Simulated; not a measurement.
# What PBE and PBE0 cost for C10H6CrF12O6

C10H6CrF12O6 has 35 atoms, and is taken here with a charge of −1 and with spin multiplicity 4, which need not be its ground state. A run at the PBE0-D4/def2-TZVP level (949 basis functions) needed 31 s, on one NVIDIA H100 GPU and 2 threads of an AMD EPYC 7R13 (Zen 3). Every run below took under a minute.

Neighbour distances include: Cr–O 1.97 to 2.44 Å, C–F 1.34 to 1.35 Å, C–O 1.27 to 1.28 Å, C–C 1.40 to 1.54 Å. Single points, run with an electronic-structure code. Settings: def2-TZVP (949 functions); unrestricted; no search from other starts; density fitting. Each run used one NVIDIA H100 GPU and 2 threads of an AMD EPYC 7R13 (Zen 3).

| Method | Energy (hartree) | Wall time | Notes |
| --- | --- | --- | --- |
| PBE-D4 | −3077.54334 | 19 s | started from an earlier run |
| r²SCAN-D4 | −3078.86723 | 25 s | started from an earlier run |
| PBE0-D4 | −3077.51969 | 31 s |  |

No ratio to PBE-D4 is drawn for r²SCAN-D4 or PBE0-D4, because of different settings or a start from an earlier run. The highest filled level lies above zero in at least one run, where the extra charge is then held only by the finite basis. ⟨S²⟩ of the unrestricted determinant reaches 4.53, against 3.75 for a pure spin state.

The PBE0-D4 run was launched with `dft run in.yaml --threads 2 --pin off --events-out ev --progress --plain --max-ram 32768MiB --backend cuda --devices 0, --max-vram 18GiB`.

Each time is the wall time of a single run on a shared host, where other jobs can slow it. Other jobs may have used the GPU too. The times of the program are those of a development build of December 2026. Results belong to these settings; their convergence is not shown here.
